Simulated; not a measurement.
# How long does CCSD(T) take for C2H2BO?

C2H2BO (SMILES C#CB[O-]) has 6 atoms, and is taken here with a charge of −1 and with spin multiplicity 1. A run at the CCSD(T)/def2-SVPD level (99 basis functions) took 6.9 s, on 1 thread of an Arm Neoverse V2. Every run below took under ten seconds.

Neighbour distances include: B–O 1.29 Å, C–C 1.23 Å, B–C 1.61 Å, C–H 1.07 Å. Single points, computed with an electronic-structure code. Hardware for each run: 1 thread of an Arm Neoverse V2.
- PBE0 (def2-TZVPD, 169 functions; also forces): 3.9 s; energy −177.35457 hartree, HOMO–LUMO gap 4.75 eV
- MP2 (def2-TZVPPD, 185 functions; 4 frozen orbitals): 3.6 s; energy −177.16544 hartree, correlation energy −0.65616 hartree
- CCSD(T) (def2-SVPD, 99 functions; 4 frozen orbitals): 6.9 s; energy −176.91005 hartree, correlation energy −0.59857 hartree

No ratio to PBE0/def2-TZVPD is drawn for MP2/def2-TZVPPD or CCSD(T)/def2-SVPD, since the runs differ in settings.

Another geometry was used too. Neighbour distances include: B–O 1.27 Å, C–C 1.21 Å, B–C 1.60 Å, C–H 1.06 Å. Single point, run with an electronic-structure code. Settings: def2-SVPD (99 functions); no search from other starts. r²SCAN-D4 took 1.6 s on 1 thread of an Arm Neoverse V2. Result: energy −177.27117 hartree.

The CCSD(T)/def2-SVPD run was launched with `dft run input.yaml --threads 1 --pin off --max-ram 2610MiB --events-out events.jsonl --progress --plain --runs-dir runs`.

Times are wall-clock times, each measured once on a shared host, where other jobs can slow it. The times of the program are those of a development build of December 2026. Unless noted, its times include a search for a lower state from other starts. Results belong to these settings; their convergence is not shown here.
